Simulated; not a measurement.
# Ta2Si at 10 levels of theory: results, times and hardware

Ta2Si has 3 atoms, and is taken here as neutral and with spin multiplicity 5, which need not be its ground state. A run at the RPA@PBE/def2-TZVP level (117 basis functions) finished in 4.0 s, on 4 threads of an Arm Neoverse V1, building on an earlier run. Every run below took under a minute.

Neighbour distances: Ta–Ta 2.47 Å, Ta–Si 2.43 Å. Single points, run with an electronic-structure code. Settings: def2-TZVP (117 functions); unrestricted; core potential; started from an earlier run. Each run used 4 threads of an Arm Neoverse V1.

| Method | Energy (hartree) | Correlation energy (hartree) | Wall time | Notes |
| --- | --- | --- | --- | --- |
| BLYP-D4 | −403.33555 | – | 2.5 s | no search from other starts |
| PBE-D4 | −403.28508 | – | 2.4 s | no search from other starts |
| r²SCAN-D4 | −403.37307 | – | 7.5 s | no search from other starts |
| HF | −401.50342 | – | 3.7 s | no search from other starts |
| BHLYP-D4 | −403.07174 | – | 9.0 s | no search from other starts |
| PBE0-D4 | −403.19572 | – | 16 s |  |
| r²SCANh-D4 | −403.32388 | – | 7.5 s | no search from other starts |
| B2PLYP | −402.97774 | – | 10 s | 5 frozen orbitals; no search from other starts |
| MP2 | −402.23033 | −0.72691 | 3.0 s | 5 frozen orbitals; no search from other starts |
| RPA@PBE | −402.55747 | −1.12943 | 4.0 s | 5 frozen orbitals; no search from other starts |

No ratio to PBE-D4 is drawn for the higher levels, because of different settings or a start from an earlier run. ⟨S²⟩ of the unrestricted determinant reaches 7.06, against 6.00 for a pure spin state.

The RPA@PBE run was launched with `dft run in.yaml --threads 4 --pin off --events-out ev --progress --plain --max-ram 3916MiB`.

Times are wall-clock times, each measured once on a shared host, where other jobs can slow it. The program was a development build of December 2026, and later builds may differ in speed. Unless noted, its times include a search for a lower state from other starts. The results hold for the settings shown, and need not be converged.
